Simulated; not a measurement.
# The cost of calculations on C3H10O4Si

C3H10O4Si has 18 atoms, and is taken here as neutral and with spin multiplicity 1. A run at the PBE0-D4/def2-TZVPP level (399 basis functions) finished in 1.7 s, on one NVIDIA H100 GPU and 2 threads of an AMD EPYC 7R13 (Zen 3). Every run below took under ten seconds.

Neighbour distances: Si–O 1.62 to 1.64 Å, C–C 1.33 to 1.49 Å, O–H 0.96 to 0.97 Å, C–H 1.08 to 1.09 Å. No bond of normal length joins SiH4O4 and C3H6, which come within 2.32 Å. Single points, computed with an electronic-structure code. Settings: def2-TZVPP (399 functions). Each one ran with one NVIDIA H100 GPU and 2 threads of an AMD EPYC 7R13 (Zen 3).

| Method | Energy (hartree) | HOMO–LUMO gap (eV) | Wall time |
| --- | --- | --- | --- |
| LDA | −706.69172 | – | 1.6 s |
| PBE-D4 | −710.49992 | – | 1.6 s |
| B97M-V | −710.96661 | – | 2.5 s |
| r²SCAN-D4 | −710.88809 | – | 1.9 s |
| PBE0-D4 | −710.54697 | 7.78 | 1.7 s |

No ratio to PBE-D4 is drawn for B97M-V, r²SCAN-D4 or PBE0-D4, because of a GPU on a shared host.

The PBE0-D4 run was launched with `dft run in.yaml --threads 2 --pin off --events-out ev --progress --plain --max-ram 20480MiB --backend cuda --devices 0, --max-vram 18GiB`.

Times are wall-clock times, each measured once on a host shared with other jobs, which makes it rough. Other jobs may have used the GPU too. The times of the program are those of a development build of December 2026. Unless noted, its times include a search for a lower state from other starts. Results belong to these settings; their convergence is not shown here.
